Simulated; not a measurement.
# How long does r²SCAN take for C3H8BZn?

C3H8BZn has 13 atoms, and is taken here with a charge of +1 and with spin multiplicity 1. A run at the r²SCAN-D4/def2-SVP level (127 basis functions) needed 4.2 s, on 2 threads of an Arm Neoverse V1.

Neighbour distances include: Zn–C 2.10 Å, C–C 1.48 Å, B–C 1.56 to 1.60 Å, C–H 1.09 to 1.10 Å. Single points, run with an electronic-structure code. Each one ran with 2 threads of an Arm Neoverse V1.

| Method | Basis | Energy (hartree) | Wall time | Notes |
| --- | --- | --- | --- | --- |
| r²SCAN-D4 | def2-SVP (127 functions) | −1922.60392 | 4.2 s | no search from other starts |
| HF | STO-3G (46 functions) | −1898.36389 | 1.1 s |  |

No cost ratio is given, since the runs differ in settings.

The r²SCAN-D4/def2-SVP run was launched with `dft run input.yaml --threads 2 --pin off --max-ram 4350MiB --events-out events.jsonl --progress --plain --runs-dir runs`.

Each time is the wall time of a single run on a shared host, where other jobs can slow it. The program was a development build of December 2026, and later builds may differ in speed. Unless noted, its times include a search for a lower state from other starts. Results belong to these settings; their convergence is not shown here.
